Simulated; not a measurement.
Timings for C4H5Cl2FO: r²SCAN, CCSD(T) and more

C4H5Cl2FO (SMILES CC(=O)C(F)C(Cl)Cl) has 13 atoms, and is taken here as neutral and with spin multiplicity 1. A run at the CCSD(T)/def2-SVP level (145 basis functions) took 41 s, on 4 threads of an Arm Neoverse V1. Every run below took under a minute.

Neighbour distances include: C–Cl 1.79 to 1.80 Å, C–F 1.37 Å, C–O 1.21 Å, C–C 1.50 to 1.54 Å. Single points, computed with an electronic-structure code. Hardware for each run: 4 threads of an Arm Neoverse V1.

Method   Basis                       Energy (hartree)  Correlation energy (hartree)  Wall time  Notes
MP2      def2-TZVPP (340 functions)  −1249.34325       −1.51459                      11 s       16 frozen orbitals
CCSD(T)  def2-SVP (145 functions)    −1248.39353       −1.27226                      41 s       16 frozen orbitals

No cost ratio is given, since the runs differ in settings.

Another geometry was used too. Neighbour distances include: C–Cl 1.77 to 1.78 Å, C–F 1.37 Å, C–O 1.20 Å, C–C 1.49 to 1.54 Å. Single point, computed with an electronic-structure code. Settings: def2-SVP (145 functions); no search from other starts. r²SCAN-D4 took 2.6 s on 4 threads of an Arm Neoverse V1. Result: energy −1250.12323 hartree.

The CCSD(T)/def2-SVP run was launched with:
    dft run input.yaml --threads 4 --pin off --max-ram 7830MiB --events-out events.jsonl --progress --plain --runs-dir runs

Times are wall-clock times, each measured once on a shared host, where other jobs can slow it. The program was a development build of December 2026, and later builds may differ in speed. Unless noted, its times include a search for a lower state from other starts. Results belong to these settings; their convergence is not shown here.
